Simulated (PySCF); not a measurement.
# C3H6BFO at 2 levels of theory: results, times and hardware

C3H6BFO (SMILES C=CB(F)OC) has 12 atoms, and is taken here as neutral and with spin multiplicity 1. An NMR calculation at the PBE0/cc-pVDZ level (114 basis functions) needed 6.7 s in PySCF, on 1 thread of an Arm Neoverse V2.

Neighbour distances include: B–F 1.35 Å, C–O 1.41 Å, B–O 1.33 Å, C–C 1.33 Å. NMR calculations, computed with PySCF 2.14.0 (with in-house routines). Settings: density fitting. Hardware for each run: 1 thread of an Arm Neoverse V2.
- CAM-B3LYP (pcSseg-1, 132 functions; continuum solvent, chloroform): 11 s; mean C shielding 70.0 ppm, mean H shielding 26.42 ppm, HOMO–LUMO gap 9.62 eV
- PBE0 (cc-pVDZ, 114 functions): 6.7 s; mean C shielding 93.0 ppm, mean H shielding 26.57 ppm, HOMO–LUMO gap 7.17 eV

No cost ratio is given, since the runs differ in settings.

Each time is the wall time of a single run on a host shared with other jobs, which makes it rough. Results belong to these settings; their convergence is not shown here.
